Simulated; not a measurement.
# Timings for NaInO2: PBE and HSE06

The system is a crystal of composition NaInO2. A run at the HSE06 level (4 atoms, 4×4×4 k mesh) took 9.2 s, on 4 threads of an Intel Xeon 6975P-C (Granite Rapids). Every run below took under ten seconds.

Cell: 4 atoms, space group R3m, edges of 6.364 Å, angles of 31.7°, 15.84 Å³ per atom. Single points with forces and stress, run with an electronic-structure code. Settings: plane waves to 420 eV with PAW; no spin polarisation. Hardware for each run: 4 threads of an Intel Xeon 6975P-C (Granite Rapids).

| Method | k mesh | Gap (eV) | Pressure (GPa) | Largest force (eV/Å) | Wall time |
| --- | --- | --- | --- | --- | --- |
| PBE | 6×6×6 | none | 3.6 | 0.315 | 0.68 s |
| HSE06 | 4×4×4 | 1.11 | −0.3 | 0.241 | 9.2 s |

No cost ratio is given, since the runs differ in settings.

The HSE06 run was launched with `dft run input.yaml --threads 4 --pin off --max-ram 3686MiB --backend cpu --events-out ev --progress --plain --runs-dir out`.

Times are wall-clock times, each measured once on a host shared with other jobs, which makes it rough. The times of the program are those of a development build of December 2026. Gaps are read on the k mesh, which can miss the band edges. The results hold for the settings shown, and need not be converged.
